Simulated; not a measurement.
# Li32S9O7: results and run times by method

The system is a periodic cell of composition Li32S9O7. A run at the HSE06 level (96 atoms, 1×1×1 k mesh) finished in 3.4 min, on 7 threads of an Arm Neoverse V2. Every run below took under ten minutes.

Cell: 96 atoms, space group P1, edges of 10.563 Å, angles of 90°, 12.28 Å³ per atom. Single point with forces, populations and analysis of states, run with an electronic-structure code. Settings: plane waves to 420 eV with PAW; a 1×1×1 k mesh; no spin polarisation. HSE06 took 3.4 min on 7 threads of an Arm Neoverse V2. Result: gap 4.46 eV, largest force 0.080 eV/Å.

Starting cell: 96 atoms, space group P1, edges of 10.366 Å, angles of 90°, 11.60 Å³ per atom. Relaxation of the atoms and part of the cell, computed with an electronic-structure code. Further output: populations. Settings: plane waves to 420 eV with PAW; a 1×1×1 shifted k mesh; no spin polarisation; symmetry off. PBEsol took 5.8 min on 7 threads of an Arm Neoverse V2. Result: relaxed volume 12.28 Å³/atom, gap 3.72 eV.

The HSE06 run was launched with `dft run in.yaml --threads 7 --pin off --max-ram 13300MiB --runs-dir r --events-out ev --progress --plain`.

Times are wall-clock times, each measured once on a shared host, where other jobs can slow it. The times of the program are those of a development build of December 2026. Gaps are read on the k mesh, which can miss the band edges. Results belong to these settings; their convergence is not shown here.
